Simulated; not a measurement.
BSiHO at 13 levels of theory: results, times and hardware

BSiHO has 4 atoms, and is taken here as neutral and with spin multiplicity 1. A run at the B2PLYP/def2-QZVPP level (214 basis functions) took 82 s, on 1 thread of an Arm Neoverse V1.

Neighbour distances: Si–O 1.66 Å, B–O 1.30 Å, B–H 1.20 Å. Single points, computed with an electronic-structure code.

Method         Basis                       Energy (hartree)  Correlation energy (hartree)  Wall time  Hardware                   Notes
BLYP           def2-QZVPP (214 functions)  −390.15294        –                             36 s       1 thread, Arm Neoverse V1  unrestricted
PBE            def2-QZVPP (214 functions)  −389.89301        –                             40 s       1 thread, Arm Neoverse V1  unrestricted
B97M-V         def2-QZVPP (214 functions)  −390.06529        –                             2.6 min    1 thread, Arm Neoverse V1  unrestricted
r²SCAN         def2-QZVPP (214 functions)  −390.07783        –                             73 s       1 thread, Arm Neoverse V1  unrestricted
HF             def2-QZVPP (214 functions)  −389.08451        –                             43 s       1 thread, Arm Neoverse V1  unrestricted
B3LYP          def2-QZVPP (214 functions)  −390.18605        –                             49 s       1 thread, Arm Neoverse V1  unrestricted
PBE0           def2-QZVPP (214 functions)  −389.91542        –                             49 s       1 thread, Arm Neoverse V1  unrestricted
ωB97M-V        def2-QZVPP (214 functions)  −390.10084        –                             3.1 min    1 thread, Arm Neoverse V1  unrestricted
B2PLYP         def2-QZVPP (214 functions)  −389.97204        –                             82 s       1 thread, Arm Neoverse V1  7 frozen orbitals; unrestricted
MP2            def2-SVPD (75 functions)    −389.15261        −0.38289                      5.5 s      1 thread, Arm Neoverse N1  7 frozen orbitals; also forces
RPA@PBE        cc-pVDZ (51 functions)      −389.50572        −0.53820                      20 s       1 thread, Arm Neoverse N1  7 frozen orbitals; unrestricted
MRCISD+Q(8,8)  cc-pVDZ (51 functions)      −389.35446        –                             32 s       1 thread, Arm Neoverse N1  frozen core
CCSD(T)        cc-pVDZ (51 functions)      −389.35673        −0.34015                      35 s       1 thread, Arm Neoverse N1  7 frozen orbitals; unrestricted; also forces

No ratio to PBE/def2-QZVPP is drawn for the higher levels, because of different hardware or settings or searches for a lower state. ⟨S²⟩ of the unrestricted determinant reaches 1.03, against 0.00 for a pure spin state.

The B2PLYP/def2-QZVPP run was launched with:
    dft run in.yaml --threads 1 --pin off --events-out ev --progress --plain --max-ram 2393MiB

Times are wall-clock times, each measured once on a shared host, where other jobs can slow it. The program was a development build of December 2026, and later builds may differ in speed. Unless noted, its times include a search for a lower state from other starts. Results belong to these settings; their convergence is not shown here.
